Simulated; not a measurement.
# CH3FLiN at 3 levels of theory: results, times and hardware

CH3FLiN (SMILES C=[NH+][Li-][F]) has 7 atoms, and is taken here as neutral and with spin multiplicity 1. A run at the CCSD(T)/def2-TZVPP level (154 basis functions) needed 63 s, on 1 thread of an Intel Xeon at 2.5 GHz (Skylake/Cascade Lake). Every run below took under five minutes.

Neighbour distances include: C–N 1.27 Å, Li–F 1.59 Å, Li–N 2.00 Å, N–H 1.02 Å. Single points, run with an electronic-structure code. Each run used 1 thread of an Intel Xeon at 2.5 GHz (Skylake/Cascade Lake).

| Method | Basis | Energy (hartree) | Correlation energy (hartree) | HOMO–LUMO gap (eV) | Dipole (D) | Wall time | Notes |
| --- | --- | --- | --- | --- | --- | --- | --- |
| PBE0 | def2-TZVPD (158 functions) | −201.93759 | – | 6.39 | 5.64 | 8.1 s | also forces |
| CCSD(T) | def2-TZVPP (154 functions) | −201.81121 | −0.72147 | – | – | 63 s | 3 frozen orbitals |

No ratio is drawn from the two times, since the runs differ in settings.

Another geometry was used too. Neighbour distances include: C–N 1.25 Å, Li–F 1.55 Å, Li–N 2.06 Å, N–H 1.02 Å. Single point, computed with an electronic-structure code. Settings: def2-SVP (66 functions); no search from other starts. r²SCAN-D4 took 2.9 s on 1 thread of an Intel Xeon at 2.5 GHz (Skylake/Cascade Lake). Result: energy −201.81273 hartree.

The CCSD(T)/def2-TZVPP run was launched with `dft run input.yaml --threads 1 --pin off --max-ram 2610MiB --events-out events.jsonl --progress --plain --runs-dir runs`.

Times are wall-clock times, each measured once on a host shared with other jobs, which makes it rough. The times of the program are those of a development build of December 2026. Unless noted, its times include a search for a lower state from other starts. Results belong to these settings; their convergence is not shown here.
